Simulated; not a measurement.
# The cost of calculations on CH4Cl2SiTe

CH4Cl2SiTe (SMILES CCl.Cl[SiH]=[Te]) has 9 atoms, and is taken here as neutral and with spin multiplicity 1. A run at the r²SCAN-D4/def2-SVP level (114 basis functions) took 2.5 s, on 2 threads of an Intel Xeon Platinum 8259CL (Cascade Lake).

Neighbour distances include: Si–Te 2.33 Å, Si–Cl 2.02 Å, C–Cl 1.77 Å, Si–H 1.45 Å. No bond of normal length joins CH3Cl and SiHTeCl, which come within 2.98 Å. Single points, computed with an electronic-structure code. Each one ran with 2 threads of an Intel Xeon Platinum 8259CL (Cascade Lake).
- r²SCAN-D4 (def2-SVP, 114 functions; no search from other starts; core potential): 2.5 s; energy −1518.06302 hartree
- HF (STO-3G, 63 functions): 0.89 s; energy −7781.66154 hartree

No cost ratio is given, since the runs differ in settings.

The r²SCAN-D4/def2-SVP run was launched with `dft run input.yaml --threads 2 --pin off --max-ram 4350MiB --events-out events.jsonl --progress --plain --runs-dir runs`.

Times are wall-clock times, each measured once on a shared host, where other jobs can slow it. The program was a development build of December 2026, and later builds may differ in speed. Unless noted, its times include a search for a lower state from other starts. The results hold for the settings shown, and need not be converged.
